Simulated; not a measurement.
# Timings for C2H5BO: PBE, CCSD(T) and more

C2H5BO has 9 atoms, and is taken here as neutral and with spin multiplicity 1. A run at the CCSD(T)/def2-TZVPP level (194 basis functions) finished in 44 s, on 2 threads of an Arm Neoverse V2.

Neighbour distances include: B–O 1.32 Å, C–C 1.31 Å, B–C 1.36 Å, O–H 0.96 Å. No bond of normal length joins C2H3BO and H2, which come within 2.74 Å. Single points, run with an electronic-structure code. Settings: def2-TZVPP (194 functions). Hardware for each run: 2 threads of an Arm Neoverse V2.
- PBE-D4: 1.4 s; energy −179.05890 hartree
- r²SCAN-D4: 2.6 s; energy −179.17970 hartree
- B3LYP-D4: 1.9 s; energy −179.30871 hartree
- PBE0-D4: 1.9 s; energy −179.06730 hartree, HOMO–LUMO gap 4.16 eV
- ωB97M-V: 6.0 s; energy −179.20488 hartree
- CCSD(T) (4 frozen orbitals): 44 s; energy −178.90988 hartree, correlation energy −0.72655 hartree

On like hardware and at like settings, r²SCAN-D4 took about 1.8 times as long as PBE-D4, ωB97M-V about 4.3 times and CCSD(T) about 31 times.

The CCSD(T) run was launched with `dft run in.yaml --threads 2 --pin off --events-out ev --progress --plain --max-ram 4352MiB`.

Times are wall-clock times, each measured once on a host shared with other jobs, which makes it rough. The times of the program are those of a development build of December 2026. Unless noted, its times include a search for a lower state from other starts. Results belong to these settings; their convergence is not shown here.
